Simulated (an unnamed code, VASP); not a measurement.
# What HSE06 cost for MgGe63

The system is a supercell of composition MgGe63 with a charge of −2 per cell. A run at the HSE06 level (64 atoms, 1×1×1 shifted k mesh) finished in 64 s in the unnamed code, on one NVIDIA GB300 GPU and 8 threads of an Arm Neoverse V2.

Cell: 64 atoms, edges of 11.351 Å, angles of 90°, 22.85 Å³ per atom. Single point with forces, populations and analysis of states, computed with the unnamed code. Settings: plane waves to 420 eV with PAW; a 1×1×1 shifted k mesh; no spin polarisation; symmetry off. HSE06 took 64 s on one NVIDIA GB300 GPU and 8 threads of an Arm Neoverse V2. Result: largest force 0.053 eV/Å.

At one k point in this cell, the results of HSE06 may be off.

The cell is the same as above. Single point with forces and stress, run with VASP 6.6.1. Settings: plane waves to 520 eV with PAW (Ge_d, Mg); a 1×1×1 shifted k mesh; no spin polarisation; symmetry off; PBEsol. Result: largest force 0.150 eV/Å.

The HSE06 run was launched with `dft run in.yaml --threads 8 --pin off --max-ram 118750MiB --runs-dir r --events-out ev --progress --plain --backend cuda --devices 0,`.

Times are wall-clock times, each measured once on a host shared with other jobs, which makes it rough. Other jobs may have used the GPU too. The times of the unnamed code are those of a development build of December 2026. Results belong to these settings; their convergence is not shown here.
